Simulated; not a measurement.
# How long does r²SCAN take for Ni2Cu3?

The system is a crystal of composition Ni2Cu3. A run at the r²SCAN level (5 atoms, 18×18×18 k mesh) finished in 15 min, on 4 threads of an Arm Neoverse V2.

Cell: 5 atoms, space group R-3m, edges of 10.476 Å, angles of 13.9°, 11.47 Å³ per atom. Single points with forces, stress and populations, run with an electronic-structure code. Settings: spin-polarised. Hardware for each run: 4 threads of an Arm Neoverse V2.

| Method | Basis | k mesh | Gap (eV) | Pressure (GPa) | Largest force (eV/Å) | Net moment (μB) | Wall time | Notes |
| --- | --- | --- | --- | --- | --- | --- | --- | --- |
| PBE | PAW, 420 eV | 6×6×6 | none | −0.2 | 0.037 | 0.65 | 9.3 s |  |
| r²SCAN | PAW, 500 eV | 18×18×18 | none | −6.4 | 0.181 | 1.33 | 15 min | also bands on a path, DOS, Bader charges and fields on a grid |

No ratio is drawn from the two times, since the runs differ in settings.

The r²SCAN run was launched with `dft run input.yaml --threads 4 --pin off --max-ram 8192MiB --backend cpu --events-out ev --progress --plain --runs-dir out`.

Each time is the wall time of a single run on a host shared with other jobs, which makes it rough. The program was a development build of December 2026, and later builds may differ in speed. With spin, its times can include a search for a lower state. The 6×6×6 mesh is coarse, and a denser one would cost more. Some runs may not have reached the lowest state. The results hold for the settings shown, and need not be converged.
